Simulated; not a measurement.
The cost of calculations on C4H6O2Se

C4H6O2Se (SMILES C[Se]C=CC(=O)O) has 13 atoms, and is taken here as neutral and with spin multiplicity 3, which need not be its ground state. A run at the PBE0/def2-SVPD level (215 basis functions) needed 8.1 s, on 4 threads of an Arm Neoverse V2.

Neighbour distances include: C–Se 1.87 to 1.94 Å, C–O 1.21 to 1.34 Å, C–C 1.34 to 1.47 Å, O–H 0.97 Å. Single point, computed with an electronic-structure code. Settings: def2-SVPD (215 functions); unrestricted. PBE0 took 8.1 s on 4 threads of an Arm Neoverse V2. Result: energy −2706.79943 hartree.

Another geometry was used too. Neighbour distances include: C–Se 1.86 to 1.96 Å, C–O 1.21 to 1.35 Å, C–C 1.34 to 1.46 Å, O–H 0.97 Å. Single point, run with an electronic-structure code. Settings: def2-SVP (146 functions); unrestricted; no search from other starts. r²SCAN-D4 took 3.3 s on 4 threads of an Arm Neoverse V2. Result: energy −2707.23302 hartree.

The PBE0/def2-SVPD run was launched with:
    dft run input.yaml --threads 4 --pin off --max-ram 7830MiB --events-out events.jsonl --progress --plain --runs-dir runs

Times are wall-clock times, each measured once on a shared host, where other jobs can slow it. The program was a development build of December 2026, and later builds may differ in speed. Unless noted, its times include a search for a lower state from other starts. Results belong to these settings; their convergence is not shown here.
